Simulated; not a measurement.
B4H at 9 levels of theory: results, times and hardware

B4H has 5 atoms, and is taken here with a charge of +1 and with spin multiplicity 1. A run at the CCSD(T)/def2-TZVPP level (138 basis functions) took 3.5 s, on 4 threads of an Arm Neoverse V1, building on an earlier run. Every run below took under ten seconds.

Neighbour distances: B–B 1.55 to 1.86 Å, B–H 1.19 Å. Single points, run with an electronic-structure code. Settings: no search from other starts; started from an earlier run. Each one ran with 4 threads of an Arm Neoverse V1.

Method        Basis                       Energy (hartree)  Correlation energy (hartree)  HOMO–LUMO gap (eV)  Wall time  Notes
PBE-D4        def2-TZVP (130 functions)   −99.30046         –                             1.01                0.60 s
B97M-V        def2-TZVP (130 functions)   −99.52286         –                             1.55                2.0 s
r²SCAN-D4     def2-TZVP (130 functions)   −99.38869         –                             1.42                1.2 s      also forces
CAM-B3LYP-D4  def2-TZVP (130 functions)   −99.37053         –                             5.64                0.80 s
PBE0-D4       def2-TZVP (130 functions)   −99.31251         –                             3.13                0.65 s
r²SCANh-D4    def2-TZVP (130 functions)   −99.38370         –                             2.20                1.8 s
MP2           def2-TZVP (130 functions)   −99.11492         −0.32037                      –                   0.50 s     4 frozen orbitals
RPA@PBE       def2-TZVP (130 functions)   −99.35727         −0.60755                      –                   1.6 s      4 frozen orbitals
CCSD(T)       def2-TZVPP (138 functions)  −99.17293         −0.37822                      –                   3.5 s      4 frozen orbitals

No ratio to PBE-D4/def2-TZVP is drawn for the higher levels, because of different settings or a start from an earlier run.

The CCSD(T)/def2-TZVPP run was launched with:
    dft run in.yaml --threads 4 --pin off --events-out ev --progress --plain --max-ram 3916MiB

Times are wall-clock times, each measured once on a host shared with other jobs, which makes it rough. The times of the program are those of a development build of December 2026. The results hold for the settings shown, and need not be converged.
